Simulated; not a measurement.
# Li8TiS6 at 2 levels of theory: results, times and hardware

The system is a crystal of composition Li8TiS6. A run at the r²SCAN level (15 atoms, 5×5×5 k mesh) needed 68 s, on 1 thread of an Arm Neoverse V1.

Cell: 15 atoms, space group R-3, edges of 7.231 Å, angles of 55.4°, 15.91 Å³ per atom. Single points with forces, stress, populations and field gradients, computed with an electronic-structure code. Settings: a 5×5×5 k mesh; no spin polarisation. Each run used 1 thread of an Arm Neoverse V1.
- PBE (plane waves to 420 eV with PAW): 26 s; gap 1.07 eV, pressure −0.3 GPa, largest force 0.046 eV/Å
- r²SCAN (plane waves to 500 eV with PAW; also fields on a grid): 68 s; gap 1.33 eV, pressure −0.8 GPa, largest force 0.075 eV/Å

No cost ratio is given, since the runs differ in settings.

The r²SCAN run was launched with `dft run input.yaml --threads 1 --pin off --max-ram 2560MiB --backend cpu --events-out ev --progress --plain --runs-dir out`.

Each time is the wall time of a single run on a shared host, where other jobs can slow it. The program was a development build of December 2026, and later builds may differ in speed. Gaps are read on the k mesh, which can miss the band edges. The results hold for the settings shown, and need not be converged.
